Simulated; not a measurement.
# The cost of calculations on C2H4AlBr

C2H4AlBr (SMILES [Br][Al]1[CH2][CH2]1) has 8 atoms, and is taken here as neutral and with spin multiplicity 1. A run at the CCSD(T)/def2-TZVPP level (208 basis functions) needed 2.1 min, on 2 threads of an Arm Neoverse V1.

Neighbour distances: Al–Br 2.24 Å, Al–C 1.89 Å, C–C 1.61 Å, C–H 1.09 Å. Single points, run with an electronic-structure code. Each one ran with 2 threads of an Arm Neoverse V1.

| Method | Basis | Energy (hartree) | Correlation energy (hartree) | HOMO–LUMO gap (eV) | Dipole (D) | Wall time | Notes |
| --- | --- | --- | --- | --- | --- | --- | --- |
| LDA | def2-TZVPP (208 functions) | −2889.89382 | – | 3.00 | – | 1.6 s |  |
| revPBE-D4 | def2-TZVPP (208 functions) | −2894.96497 | – | 3.19 | – | 2.7 s |  |
| B97M-V | def2-TZVPP (208 functions) | −2894.72921 | – | 3.61 | – | 13 s |  |
| r²SCAN-D4 | def2-TZVPP (208 functions) | −2895.15814 | – | 3.66 | 0.24 | 7.0 s | also forces |
| HSE06-D4 | def2-TZVPP (208 functions) | −2894.73565 | – | 4.31 | – | 4.9 s |  |
| PBE0-D4 | def2-TZVPP (208 functions) | −2894.74222 | – | 5.08 | – | 4.4 s |  |
| r²SCANh-D4 | def2-TZVPP (208 functions) | −2895.15265 | – | 4.36 | – | 8.0 s |  |
| B2PLYP | def2-TZVPP (208 functions) | −2894.67158 | – | – | – | 8.0 s | 16 frozen orbitals |
| MP2 | def2-QZVPP (393 functions) | −2893.52852 | −1.03137 | – | – | 27 s | 16 frozen orbitals |
| RPA@PBE | def2-TZVPP (208 functions) | −2893.49565 | −1.10353 | – | – | 8.5 s | 16 frozen orbitals |
| CCSD(T) | def2-TZVPP (208 functions) | −2893.18273 | −0.74501 | – | – | 2.1 min | 16 frozen orbitals |

With matching settings and hardware, B2PLYP/def2-TZVPP took about 4.9 times as long as LDA/def2-TZVPP, RPA@PBE/def2-TZVPP about 5.2 times and CCSD(T)/def2-TZVPP about 75 times. No ratio to LDA/def2-TZVPP is drawn for r²SCAN-D4/def2-TZVPP or MP2/def2-QZVPP, since the runs differ in settings.

The CCSD(T)/def2-TZVPP run was launched with `dft run in.yaml --threads 2 --pin off --events-out ev --progress --plain --max-ram 4352MiB`.

Times are wall-clock times, each measured once on a shared host, where other jobs can slow it. The program was a development build of December 2026, and later builds may differ in speed. Unless noted, its times include a search for a lower state from other starts. Results belong to these settings; their convergence is not shown here.
